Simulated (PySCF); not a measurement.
C13H9FO: results and run times by method

C13H9FO (SMILES O=C(c1ccccc1)c1ccccc1F) has 24 atoms, and is taken here as neutral and with spin multiplicity 1. An NMR calculation at the B3LYP/pcSseg-2 level (666 basis functions) finished in 72 s in PySCF, on 2 threads of an Arm Neoverse V1. Every run below took under five minutes.

Neighbour distances: C–F 1.33 Å, C–O 1.21 Å, C–C 1.39 to 1.50 Å, C–H 1.09 Å. NMR calculations, run with PySCF 2.14.0 (with in-house routines). Settings: pcSseg-2 (666 functions); density fitting. Each run used 2 threads of an Arm Neoverse V1.

Method  Mean C shielding (ppm)  Mean H shielding (ppm)  HOMO–LUMO gap (eV)  Wall time
B3LYP   32.4                    23.67                   4.95                72 s
PBE0    37.7                    23.42                   5.37                74 s

No cost ratio is given, since the runs differ in settings.

Each time is the wall time of a single run on a host shared with other jobs, which makes it rough. The results hold for the settings shown, and need not be converged.
